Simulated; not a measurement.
# Ni2H4 at 3 levels of theory: results, times and hardware

Ni2H4 has 6 atoms, and is taken here as neutral and with spin multiplicity 3, which need not be its ground state. A run at the PBE0-D4/def2-TZVPD level (132 basis functions) took 7.0 s, on 4 threads of an Arm Neoverse V2.

Neighbour distances: Ni–Ni 2.36 Å, Ni–H 1.55 to 1.66 Å. Single points, run with an electronic-structure code. Settings: def2-TZVPD (132 functions); unrestricted; no search from other starts. Hardware for each run: 4 threads of an Arm Neoverse V2.
- PBE-D4 (started from an earlier run): 6.0 s; energy −3018.53932 hartree
- r²SCAN-D4 (started from an earlier run): 13 s; energy −3018.97565 hartree
- PBE0-D4: 7.0 s; energy −3018.49662 hartree

No ratio to PBE-D4 is drawn for r²SCAN-D4 or PBE0-D4, because of different settings or a start from an earlier run. ⟨S²⟩ of the unrestricted determinant reaches 2.41, against 2.00 for a pure spin state.

The PBE0-D4 run was launched with `dft run in.yaml --threads 4 --pin off --events-out ev --progress --plain --max-ram 3916MiB`.

Each time is the wall time of a single run on a shared host, where other jobs can slow it. The times of the program are those of a development build of December 2026. The results hold for the settings shown, and need not be converged.
